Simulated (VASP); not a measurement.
# How long does r²SCAN take for YH3O3?

The system is a crystal of composition YH3O3. A run at the r²SCAN level (14 atoms, 4×4×5 k mesh) took 5.8 min in VASP, with 1 MPI rank on an AMD EPYC 7R13 (Zen 3).

Cell: 14 atoms, space group P6_3, edges of 6.382, 6.382 and 3.518 Å, angles of 90°, 90° and 120°, 8.86 Å³ per atom. Single points with forces, stress and field gradients, run with VASP 6.6.1. Settings: plane waves to 520 eV with PAW (H, O, Y_sv); a 4×4×5 k mesh; no spin polarisation. Each run used 1 MPI rank on an AMD EPYC 7R13 (Zen 3).

| Method | Gap (eV) | Pressure (GPa) | Largest force (eV/Å) | Wall time |
| --- | --- | --- | --- | --- |
| PBE | 3.92 | −0.4 | 0.177 | 82 s |
| r²SCAN | 4.45 | −3.8 | 0.290 | 5.8 min |

On like hardware and at like settings, r²SCAN took about 4.2 times as long as PBE. The gap is 0.53 eV wider with r²SCAN than with PBE. The time of r²SCAN includes a first step with PBE, which took 57 s.

Each step of the r²SCAN run was launched with `mpirun -np 1 vasp_std > vasp.out`.

Each time is the wall time of a single run on a shared host, where other jobs can slow it. Gaps are read on the k mesh, which can miss the band edges. Results belong to these settings; their convergence is not shown here.
